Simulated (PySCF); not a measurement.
# What mPW1PW91 and PBE0 cost for C6H6Cl2

C6H6Cl2 (SMILES C=C(Cl)C1=CC(Cl)C1) has 14 atoms, and is taken here as neutral and with spin multiplicity 1. A run at the PBE0/def2-SVP level (150 basis functions) took 6.9 s in PySCF, on 1 thread of an AMD EPYC 9R45 (Zen 5). Every run below took under a minute.

Neighbour distances: C–Cl 1.74 to 1.78 Å, C–C 1.33 to 1.55 Å, C–H 1.07 to 1.09 Å. NMR calculation, computed with PySCF 2.14.0 (with in-house routines). Settings: pcSseg-1 (180 functions); density fitting; continuum solvent, dichloromethane. mPW1PW91 took 19 s on 1 thread of an AMD EPYC 9R45 (Zen 5). Result: mean C shielding 74.7 ppm, mean H shielding 26.79 ppm, HOMO–LUMO gap 5.60 eV.

The geometry is the same as above. Single point, computed with PySCF 2.14.0 (with in-house routines). Settings: def2-SVP (150 functions); density fitting; continuum solvent, dichloromethane. PBE0 took 6.9 s on 1 thread of an AMD EPYC 9R45 (Zen 5). Result: energy −1151.55012 hartree, HOMO–LUMO gap 5.62 eV, dipole 2.72 D.

Each time is the wall time of a single run on a shared host, where other jobs can slow it. Results belong to these settings; their convergence is not shown here.
